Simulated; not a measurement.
# The cost of calculations on PtCuO2

The system is a crystal of composition PtCuO2. A run at the B3LYP level (4 atoms, 6×6×4 k mesh) finished in 3.2 min, on 4 threads of an Arm Neoverse V1, building on an earlier run. Every run below took under five minutes.

Starting cell: 4 atoms, space group Pmmm, edges of 2.999, 3.120 and 5.316 Å, angles of 90°, 12.43 Å³ per atom. Relaxations at fixed volume, run with an electronic-structure code. Further output: populations. Settings: an 8×8×4 k mesh; spin-polarised; started from an earlier run. Each one ran with 4 threads of an Arm Neoverse V1.
- LDA+U (plane waves to 420 eV with PAW; U = 4 eV on Cu): 25 s; no gap, net moment 0.00 μB
- BLYP+U (plane waves to 420 eV with PAW; U = 4 eV on Cu): 21 s; no gap, net moment 0.56 μB
- r²SCAN+rVV10+U (plane waves to 500 eV with PAW; U = 2 eV on Cu): 52 s; no gap, net moment 0.74 μB

No ratio to LDA+U is drawn for r²SCAN+rVV10+U, since the runs differ in settings.

The cell is the same as at the start above. Single points with forces, stress and populations, run with an electronic-structure code. Settings: plane waves to 420 eV with PAW; a 6×6×4 k mesh; spin-polarised; started from an earlier run. Each one ran with 4 threads of an Arm Neoverse V1.
- PBE+U (U = 4 eV on Cu; also fields on a grid): 5.8 s; no gap, pressure −0.6 GPa, largest force 0.105 eV/Å, net moment 0.30 μB
- B3LYP (also DOS): 3.2 min; no gap, pressure −0.3 GPa, largest force 0.550 eV/Å, net moment 0.67 μB

No ratio is drawn from the two times, since the runs differ in settings.

The B3LYP run was launched with `dft run input.yaml --threads 4 --pin off --max-ram 8192MiB --backend cpu --events-out ev --progress --plain --runs-dir out`.

Times are wall-clock times, each measured once on a shared host, where other jobs can slow it. The times of the program are those of a development build of December 2026. With spin, its times can include a search for a lower state. Some runs may not have reached the lowest state. Results belong to these settings; their convergence is not shown here.
